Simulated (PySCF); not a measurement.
# Timings for C4H8O2S: KT2 and PBE0

C4H8O2S (SMILES C=C(C)S(C)(=O)=O) has 15 atoms, and is taken here as neutral and with spin multiplicity 1. A TDDFT calculation at the PBE0/def2-SVPD level (217 basis functions) took 32 s in PySCF, on 1 thread of an Arm Neoverse V2.

Neighbour distances: S–O 1.44 Å, C–S 1.81 to 1.82 Å, C–C 1.32 to 1.48 Å, C–H 1.08 to 1.09 Å. TDDFT calculations with polarisability, run with PySCF 2.14.0 (with in-house routines). Settings: def2-SVPD (217 functions); density fitting. Each one ran with 1 thread of an Arm Neoverse V2.
- KT2 (6 singlets and 5 triplets): 36 s; lowest singlet excitation 5.16 eV, HOMO–LUMO gap 5.05 eV
- PBE0 (6 singlets and 2 triplets; also fields on a grid): 32 s; lowest singlet excitation 5.93 eV, HOMO–LUMO gap 7.31 eV

No ratio is drawn from the two times, since the runs differ in settings.

Times are wall-clock times, each measured once on a shared host, where other jobs can slow it. Results belong to these settings; their convergence is not shown here.
